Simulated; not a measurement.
# C6H12N2Ni: results and run times by method

C6H12N2Ni has 21 atoms, and is taken here with a charge of +1 and with spin multiplicity 2. A run at the PBE0-D4/def2-TZVP level (365 basis functions) took 60 s, on 4 threads of an AMD EPYC 7R13 (Zen 3). Every run below took under five minutes.

Neighbour distances include: Ni–N 1.85 Å, Ni–C 1.93 Å, C–N 1.17 Å, C–C 1.45 Å. Single points, computed with an electronic-structure code. Settings: def2-TZVP (365 functions); unrestricted; no search from other starts. Hardware for each run: 4 threads of an AMD EPYC 7R13 (Zen 3).
- PBE-D4 (started from an earlier run): 10 s; energy −1852.92181 hartree
- r²SCAN-D4 (started from an earlier run): 45 s; energy −1853.37931 hartree
- PBE0-D4: 60 s; energy −1852.92287 hartree

No ratio to PBE-D4 is drawn for r²SCAN-D4 or PBE0-D4, because of different settings or a start from an earlier run.

The PBE0-D4 run was launched with `dft run in.yaml --threads 4 --pin off --events-out ev --progress --plain --max-ram 9574MiB`.

Times are wall-clock times, each measured once on a shared host, where other jobs can slow it. The times of the program are those of a development build of December 2026. The results hold for the settings shown, and need not be converged.
